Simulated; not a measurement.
Mg9S9: results and run times by method

The system is a slab of composition Mg9S9. A run at the HSE06 level (18 atoms, 6×4×1 k mesh) needed 24 s, on one NVIDIA H100 GPU and 2 threads of an AMD EPYC 7R13 (Zen 3). Every run below took under a minute.

Cell: 18 atoms, edges of 3.996, 5.652 and 29.985 Å, angles of 90°. Single points, computed with an electronic-structure code. Settings: plane waves to 420 eV with PAW (an earlier set); no spin polarisation. Each run used one NVIDIA H100 GPU and 2 threads of an AMD EPYC 7R13 (Zen 3).

Method  k mesh  Gap (eV)  Wall time  Notes
PBEsol  10×8×1  3.19      7.4 s      also forces
HSE06   6×4×1   4.35      24 s

No ratio is drawn from the two times, since the runs differ in settings.

Another structure of this composition, at the start: 18 atoms, edges of 3.994, 5.649 and 29.977 Å, angles of 90°. Relaxation of the atoms, computed with an electronic-structure code. Settings: plane waves to 500 eV with PAW (an earlier set); a 5×4×1 k mesh; no spin polarisation. r²SCAN+rVV10 took 20 s on one NVIDIA H100 GPU and 2 threads of an AMD EPYC 7R13 (Zen 3). Result: gap 3.86 eV.

Each time is the wall time of a single run on a host shared with other jobs, which makes it rough. Other jobs may have used the GPU too. The program was a development build of December 2026, and later builds may differ in speed. Gaps lie between the cell's highest filled and lowest empty level on the k mesh. Results belong to these settings; their convergence is not shown here.
